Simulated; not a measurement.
# What PBE and r²SCAN cost for NaLi3

The system is a crystal of composition NaLi3. A run at the r²SCAN level (8 atoms, 8×6×8 k mesh) finished in 10 min, on 1 thread of an Arm Neoverse N1.

Cell: 8 atoms, space group P4/mmm, edges of 4.880, 8.154 and 4.880 Å, angles of 90°, 24.27 Å³ per atom. Single points with forces, stress, bands on a path, DOS, Bader charges, populations and fields on a grid, run with an electronic-structure code. Settings: an 8×6×8 k mesh; no spin polarisation. Each one ran with 1 thread of an Arm Neoverse N1.

| Method | Basis | Gap (eV) | Pressure (GPa) | Largest force (eV/Å) | Wall time |
| --- | --- | --- | --- | --- | --- |
| PBE | PAW, 420 eV | none | 0.0 | 0.007 | 6.6 min |
| r²SCAN | PAW, 500 eV | none | 0.4 | 0.033 | 10 min |

No ratio is drawn from the two times, since the runs differ in settings.

The r²SCAN run was launched with `dft run input.yaml --threads 1 --pin off --max-ram 2560MiB --backend cpu --events-out ev --progress --plain --runs-dir out`.

Times are wall-clock times, each measured once on a shared host, where other jobs can slow it. The program was a development build of December 2026, and later builds may differ in speed. Results belong to these settings; their convergence is not shown here.
